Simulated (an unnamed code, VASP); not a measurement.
How long does r²SCAN take for Mo3Ir?

The system is a crystal of composition Mo3Ir. A relaxation of cell and atoms at the r²SCAN level (8 atoms, 7×7×7 k mesh) finished in 93 s in the unnamed code, on 2 threads of an Arm Neoverse V1, building on an earlier run.

Starting cell: 8 atoms, space group Pm-3n, edges of 4.920 Å, angles of 90°, 14.89 Å³ per atom. Relaxation of cell and atoms, run with the unnamed code. Further output: DOS, Bader charges, populations and fields on a grid. Settings: plane waves to 500 eV with PAW; a 7×7×7 k mesh; no spin polarisation; started from an earlier run. r²SCAN took 93 s on 2 threads of an Arm Neoverse V1. Result: relaxed volume 15.32 Å³/atom, no gap.

Another cell: 8 atoms, space group Pm-3n, edges of 5.003 Å, angles of 90°, 15.65 Å³ per atom. Single point with populations, computed with VASP 6.6.1. Settings: plane waves to 500 eV with PAW (Ir, Mo_sv); a 4×4×4 k mesh; spin-polarised; PBE. Result: no gap, pressure −0.4 GPa.

The r²SCAN run was launched with:
    dft run input.yaml --threads 2 --pin off --max-ram 2560MiB --backend cpu --events-out ev --progress --plain --runs-dir out

Each time is the wall time of a single run on a shared host, where other jobs can slow it. The unnamed code was a development build of December 2026, and later builds may differ in speed. Results belong to these settings; their convergence is not shown here.
